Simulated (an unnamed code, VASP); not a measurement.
# What PBE and r²SCAN cost for MoSeS

The system is a crystal of composition MoSeS. A relaxation of cell and atoms at the r²SCAN+rVV10 level (6 atoms, 6×6×4 k mesh) took 27 min in VASP, with 1 MPI rank on an AMD EPYC (Zen 5).

Starting cell: 6 atoms, space group P6_3/mmc, edges of 4.373, 4.373 and 5.752 Å, angles of 90°, 90° and 120°, 15.88 Å³ per atom. Relaxation of cell and atoms, computed with VASP 6.6.1. Settings: plane waves to 550 eV with PAW (Mo_sv, S, Se); a 6×6×4 k mesh; no spin polarisation. r²SCAN+rVV10 took 27 min with 1 MPI rank on an AMD EPYC (Zen 5). Result: relaxed volume 16.34 Å³/atom, no gap.

The time of r²SCAN+rVV10 includes a first relaxation with PBE, which took 5.0 min.

Starting cell: 6 atoms, space group P6_3/mmc, edges of 4.198, 4.198 and 9.251 Å, angles of 90°, 90° and 120°, 23.54 Å³ per atom. Relaxation of cell and atoms, computed with the unnamed code. Further output: populations. Settings: plane waves to 420 eV with PAW; a 3×3×2 k mesh; spin-polarised; PBE. Result: relaxed volume 16.62 Å³/atom, no gap, net moment 1.56 μB.

Each step of the r²SCAN+rVV10 run was launched with `mpirun -np 1 vasp_std > vasp.out`.

Times are wall-clock times, each measured once on a host shared with other jobs, which makes it rough. The unnamed code was a development build of December 2026. The 3×3×2 mesh is coarse, and a denser one would cost more. Results belong to these settings; their convergence is not shown here.
